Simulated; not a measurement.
# Timings for CH9FOSi3: r²SCAN and PBE0

CH9FOSi3 (SMILES CO[SiH](F)[SiH2][SiH3]) has 15 atoms, and is taken here as neutral and with spin multiplicity 3, which need not be its ground state. A run at the PBE0/def2-SVPD level (210 basis functions) finished in 43 s, on 2 threads of an Intel Xeon Platinum 8488C (Sapphire Rapids).

Neighbour distances include: Si–Si 2.34 to 2.35 Å, Si–F 1.63 Å, Si–O 1.66 Å, C–O 1.41 Å. Single point, computed with an electronic-structure code. Settings: def2-SVPD (210 functions); unrestricted. PBE0 took 43 s on 2 threads of an Intel Xeon Platinum 8488C (Sapphire Rapids). Result: energy −1085.92744 hartree.

Another geometry was used too. Neighbour distances include: Si–Si 2.29 to 2.32 Å, Si–F 1.63 Å, Si–O 1.62 Å, C–O 1.40 Å. Single point, run with an electronic-structure code. Settings: def2-SVP (141 functions); unrestricted; no search from other starts. r²SCAN-D4 took 5.1 s on 2 threads of an Intel Xeon Platinum 8488C (Sapphire Rapids). Result: energy −1086.31252 hartree.

The PBE0/def2-SVPD run was launched with `dft run input.yaml --threads 2 --pin off --max-ram 5220MiB --events-out events.jsonl --progress --plain --runs-dir runs`.

Each time is the wall time of a single run on a shared host, where other jobs can slow it. The times of the program are those of a development build of December 2026. Unless noted, its times include a search for a lower state from other starts. Results belong to these settings; their convergence is not shown here.
